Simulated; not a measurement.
# The cost of calculations on C3H

C3H has 4 atoms, and is taken here with a charge of +1 and with spin multiplicity 1. A run at the B2PLYP/def2-TZVPP level needed 0.90 s, on 4 threads of an Intel Xeon at 2.7 GHz. Every run below took under ten seconds.

Neighbour distances: C–C 1.36 to 1.37 Å, C–H 1.08 Å. Single points, computed with an electronic-structure code. Settings: def2-TZVPP. Each run used 4 threads of an Intel Xeon at 2.7 GHz.

| Method | Energy (hartree) | Wall time | Notes |
| --- | --- | --- | --- |
| PBE-D4 | −114.19888 | 0.39 s |  |
| r²SCAN-D4 | −114.26786 | 0.74 s |  |
| B3LYP-D4 | −114.34101 | 0.84 s |  |
| PBE0-D4 | −114.19204 | 0.45 s |  |
| ωB97M-V | −114.30181 | 1.3 s |  |
| B2PLYP | −114.24729 | 0.90 s | 3 frozen orbitals |

No ratio to PBE-D4 is drawn for the higher levels, because of a very short run.

The B2PLYP run was launched with `dft run input.yaml --threads 4 --pin off --max-ram 10240MiB --backend cpu --events-out ev --progress --plain --runs-dir out`.

Each time is the wall time of a single run on a shared host, where other jobs can slow it. The times of the program are those of a development build of December 2026. Unless noted, its times include a search for a lower state from other starts. The results hold for the settings shown, and need not be converged.
